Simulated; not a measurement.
# What PBE and RPA@PBE cost for Al7Sb6H22

Al7Sb6H22 has 35 atoms, and is taken here with a charge of −1 and with spin multiplicity 1. A run at the RPA@PBE/def2-SVP level (392 basis functions) needed 7.5 s, on one NVIDIA H100 GPU and 2 threads of an AMD EPYC 7R13 (Zen 3), building on an earlier run. Every run below took under ten seconds.

Neighbour distances: Al–Sb 2.70 to 2.72 Å, Sb–H 1.72 to 1.73 Å, Al–H 1.60 to 1.61 Å. Single points, computed with an electronic-structure code. Settings: no search from other starts. Each run used one NVIDIA H100 GPU and 2 threads of an AMD EPYC 7R13 (Zen 3).

| Method | Basis | Energy (hartree) | Correlation energy (hartree) | HOMO–LUMO gap (eV) | Wall time | Notes |
| --- | --- | --- | --- | --- | --- | --- |
| PBE-D4 | def2-SVP (392 functions) | −3150.45460 | – | 3.63 | 3.0 s | core potential; started from an earlier run |
| r²SCAN-D4 | def2-TZVP (691 functions) | −3152.48064 | – | 3.91 | 9.0 s | density fitting; core potential; started from an earlier run |
| HF | STO-3G (247 functions) | −39194.53727 | – | 13.31 | 2.7 s |  |
| PBE0-D4 | def2-SVP (392 functions) | −3150.73801 | – | 5.17 | 5.5 s | core potential; started from an earlier run |
| MP2 | def2-SVP (392 functions) | −3142.71863 | −1.25788 | – | 4.4 s | 59 frozen orbitals; core potential; started from an earlier run |
| RPA@PBE | def2-SVP (392 functions) | −3143.69412 | −2.40674 | – | 7.5 s | 59 frozen orbitals; core potential; started from an earlier run |

No ratio to PBE-D4/def2-SVP is drawn for the higher levels, because of different settings or a start from an earlier run.

The RPA@PBE/def2-SVP run was launched with `dft run in.yaml --threads 2 --pin off --events-out ev --progress --plain --max-ram 22528MiB --backend cuda --devices 0, --max-vram 18GiB`.

Each time is the wall time of a single run on a shared host, where other jobs can slow it. Other jobs may have used the GPU too. The program was a development build of December 2026, and later builds may differ in speed. The results hold for the settings shown, and need not be converged.
